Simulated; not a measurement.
Timings for C4H3F3O2: PBE, CCSD(T) and more

C4H3F3O2 has 12 atoms, and is taken here with a charge of +1 and with spin multiplicity 2. A run at the CCSD(T)/def2-TZVPP level (321 basis functions) finished in 2.1 min, on one NVIDIA H100 GPU and 2 threads of an AMD EPYC 7R13 (Zen 3). Every run below took under five minutes.

Neighbour distances: C–F 1.32 to 1.34 Å, C–O 1.19 Å, C–C 1.50 to 1.55 Å, C–H 1.09 to 1.11 Å. Single points, computed with an electronic-structure code. Settings: unrestricted. Hardware for each run: one NVIDIA H100 GPU and 2 threads of an AMD EPYC 7R13 (Zen 3).

Method     Basis                       Energy (hartree)  Correlation energy (hartree)  Wall time  Notes
PBE-D4     def2-TZVPP (321 functions)  −603.47672        –                             13 s
r²SCAN-D4  def2-TZVPP (321 functions)  −603.80682        –                             15 s
B3LYP-D4   def2-TZVPP (321 functions)  −604.08057        –                             12 s
PBE0-D4    def2-TZVPP (321 functions)  −603.45186        –                             12 s
ωB97M-V    def2-TZVPP (321 functions)  −603.89707        –                             16 s
B2PLYP     def2-TZVPP (321 functions)  −603.66789        –                             12 s       9 frozen orbitals
MP2        def2-QZVPP (603 functions)  −603.08256        −1.90387                      17 s       9 frozen orbitals
CCSD(T)    def2-TZVPP (321 functions)  −603.01755        −1.86493                      2.1 min    9 frozen orbitals

No ratio to PBE-D4/def2-TZVPP is drawn for the higher levels, because of different settings or searches for a lower state.

The CCSD(T)/def2-TZVPP run was launched with:
    dft run in.yaml --threads 2 --pin off --events-out ev --progress --plain --max-ram 32768MiB --backend cuda --devices 0, --max-vram 18GiB

Each time is the wall time of a single run on a shared host, where other jobs can slow it. Other jobs may have used the GPU too. The program was a development build of December 2026, and later builds may differ in speed. Unless noted, its times include a search for a lower state from other starts. Results belong to these settings; their convergence is not shown here.
